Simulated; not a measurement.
# Tl3B2As3 at 2 levels of theory: results, times and hardware

The system is a crystal of composition Tl3B2As3. A run at the r²SCAN level (8 atoms, 6×6×6 k mesh) needed 71 s, on 1 thread of an Intel Xeon Platinum 8259CL (Cascade Lake). Every run below took under five minutes.

Cell: 8 atoms, space group R32, edges of 6.163 Å, angles of 85.6°, 29.02 Å³ per atom. Single points with forces and stress, run with an electronic-structure code. Settings: a 6×6×6 k mesh; no spin polarisation. Each one ran with 1 thread of an Intel Xeon Platinum 8259CL (Cascade Lake).

| Method | Basis | Gap (eV) | Pressure (GPa) | Largest force (eV/Å) | Wall time |
| --- | --- | --- | --- | --- | --- |
| PBE | PAW, 420 eV | none | 0.0 | 0.011 | 31 s |
| r²SCAN | PAW, 500 eV | none | −1.0 | 0.234 | 71 s |

No ratio is drawn from the two times, since the runs differ in settings.

The r²SCAN run was launched with `dft run input.yaml --threads 1 --pin off --max-ram 2560MiB --backend cpu --events-out ev --progress --plain --runs-dir out`.

Times are wall-clock times, each measured once on a host shared with other jobs, which makes it rough. The times of the program are those of a development build of December 2026. Results belong to these settings; their convergence is not shown here.
